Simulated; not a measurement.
# The cost of calculations on Si3H5

Si3H5 has 8 atoms, and is taken here with a charge of +1 and with spin multiplicity 1. A run at the CCSD(T)/def2-TZVPP level (196 basis functions) needed 37 s, on 2 threads of an Arm Neoverse V1. Every run below took under a minute.

Neighbour distances: Si–Si 2.23 to 2.25 Å, Si–H 1.48 to 1.72 Å, H–H 0.76 Å. No bond of normal length joins Si3H3 and H2, which come within 2.18 Å. Single points, run with an electronic-structure code. Settings: def2-TZVPP (196 functions). Each run used 2 threads of an Arm Neoverse V1.
- PBE-D4: 2.5 s; energy −870.66716 hartree
- r²SCAN-D4: 6.0 s; energy −871.01968 hartree
- B3LYP-D4: 3.4 s; energy −871.18108 hartree
- PBE0-D4: 3.6 s; energy −870.74084 hartree, HOMO–LUMO gap 3.09 eV
- ωB97M-V: 13 s; energy −871.02835 hartree
- CCSD(T) (15 frozen orbitals): 37 s; energy −869.75560 hartree, correlation energy −0.42620 hartree

On like hardware and at like settings, r²SCAN-D4 took about 2.4 times as long as PBE-D4, ωB97M-V about 4.9 times and CCSD(T) about 15 times.

The CCSD(T) run was launched with `dft run in.yaml --threads 2 --pin off --events-out ev --progress --plain --max-ram 4352MiB`.

Each time is the wall time of a single run on a host shared with other jobs, which makes it rough. The times of the program are those of a development build of December 2026. Unless noted, its times include a search for a lower state from other starts. Results belong to these settings; their convergence is not shown here.
